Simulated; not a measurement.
# C3LiO: results and run times by method

C3LiO (SMILES [Li][C]#C[C]=O) has 5 atoms, and is taken here as neutral and with spin multiplicity 2. A run at the MP2/def2-TZVPP level (143 basis functions) took 21 s, on 1 thread of an Arm Neoverse V1.

Neighbour distances: C–O 1.18 Å, C–C 1.28 to 1.30 Å, Li–C 1.89 Å. Single points, run with an electronic-structure code. Settings: unrestricted. Each run used 1 thread of an Arm Neoverse V1.

| Method | Basis | Energy (hartree) | Correlation energy (hartree) | Dipole (D) | Wall time | Notes |
| --- | --- | --- | --- | --- | --- | --- |
| PBE0 | def2-TZVPD (168 functions) | −196.78221 | – | 8.85 | 12 s | also forces |
| MP2 | def2-TZVPP (143 functions) | −196.55411 | −0.66858 | – | 21 s | 4 frozen orbitals |
| CCSD(T) | def2-SVP (65 functions) | −196.22627 | −0.56853 | – | 6.6 s | 4 frozen orbitals |

No ratio to PBE0/def2-TZVPD is drawn for MP2/def2-TZVPP or CCSD(T)/def2-SVP, since the runs differ in settings. ⟨S²⟩ of the unrestricted determinant reaches 1.02, against 0.75 for a pure spin state.

Another geometry was used too. Neighbour distances: C–O 1.18 Å, C–C 1.26 to 1.29 Å, Li–C 1.85 Å. Single point, computed with an electronic-structure code. Settings: def2-SVP (65 functions); unrestricted; no search from other starts. r²SCAN-D4 took 47 s on 1 thread of an Arm Neoverse V1. Result: energy −196.69277 hartree.

The MP2/def2-TZVPP run was launched with `dft run input.yaml --threads 1 --pin off --max-ram 2610MiB --events-out events.jsonl --progress --plain --runs-dir runs`.

Times are wall-clock times, each measured once on a shared host, where other jobs can slow it. The times of the program are those of a development build of December 2026. Unless noted, its times include a search for a lower state from other starts. The results hold for the settings shown, and need not be converged.
